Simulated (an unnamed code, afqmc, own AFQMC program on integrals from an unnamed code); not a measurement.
GaAlBH: results and run times by method

GaAlBH has 4 atoms, and is taken here as neutral and with spin multiplicity 1. A run at the CCSDT(Q)/cc-pVDZ level (64 basis functions) took 54 s in the unnamed code, on 1 thread of an Arm Neoverse N1.

Neighbour distances: Ga–Al 2.71 Å, Ga–B 2.24 Å, Ga–H 1.61 Å. Single points, computed with the unnamed code.

Method    Basis                       Energy (hartree)  Correlation energy (hartree)  Wall time  Hardware                   Notes
LDA       cc-pVDZ (64 functions)      −2188.11943       –                             32 s       1 thread, Arm Neoverse N1  unrestricted
PBE       cc-pVDZ (64 functions)      −2192.03340       –                             72 s       1 thread, Arm Neoverse N1  unrestricted
r²SCAN    cc-pVDZ (64 functions)      −2192.44058       –                             3.1 min    1 thread, Arm Neoverse N1  unrestricted
HF        cc-pVDZ (64 functions)      −2190.23639       –                             23 s       1 thread, Arm Neoverse N1  unrestricted
B3LYP     cc-pVDZ (64 functions)      −2192.57806       –                             63 s       1 thread, Arm Neoverse N1  unrestricted
PBE0      cc-pVDZ (64 functions)      −2192.09655       –                             56 s       1 thread, Arm Neoverse N1  unrestricted
ωB97M-V   cc-pVDZ (64 functions)      −2192.36363       –                             2.8 min    1 thread, Arm Neoverse N1  unrestricted
B2PLYP    cc-pVDZ (64 functions)      −2191.92882       –                             54 s       1 thread, Arm Neoverse N1  20 frozen orbitals; unrestricted
MP2       cc-pVDZ (64 functions)      −2190.36192       −0.12553                      38 s       1 thread, Arm Neoverse N1  20 frozen orbitals; unrestricted; also forces
RPA@PBE   cc-pVDZ (64 functions)      −2190.52920       −0.35299                      91 s       1 thread, Arm Neoverse N1  20 frozen orbitals; unrestricted
CCSD(T)   cc-pVDZ (64 functions)      −2190.42125       −0.21279                      20 s       1 thread, Arm Neoverse N1  20 frozen orbitals
CCSD(T)   def2-TZVPP (135 functions)  −2190.48882       −0.24173                      49 s       1 thread, Arm Neoverse V1  20 frozen orbitals
CCSDT(Q)  cc-pVDZ (64 functions)      −2190.42413       −0.21567                      54 s       1 thread, Arm Neoverse N1  20 frozen orbitals

With matching settings and hardware, CCSDT(Q)/cc-pVDZ took about 2.8 times as long as CCSD(T)/cc-pVDZ. ⟨S²⟩ of the unrestricted determinant reaches 1.42, against 0.00 for a pure spin state. CCSDT(Q)/cc-pVDZ lies 2.88 millihartree below CCSD(T)/cc-pVDZ.

The geometry is the same as above. Single point, run with afqmc (an in-house AFQMC program). Settings: cc-pVDZ (64 functions); 10 correlated electrons; integrals made beforehand. AFQMC/HF (phaseless, with the HF trial state; statistical error 2.14 millihartree) result: energy −2190.42402 hartree.

The CCSDT(Q)/cc-pVDZ run was launched with:
    dft run in.yaml --threads 1 --pin off --events-out ev --progress --plain --max-ram 2393MiB

Each time is the wall time of a single run on a shared host, where other jobs can slow it. The times of the unnamed code are those of a development build of December 2026. Unless noted, its times include a search for a lower state from other starts. The results hold for the settings shown, and need not be converged.
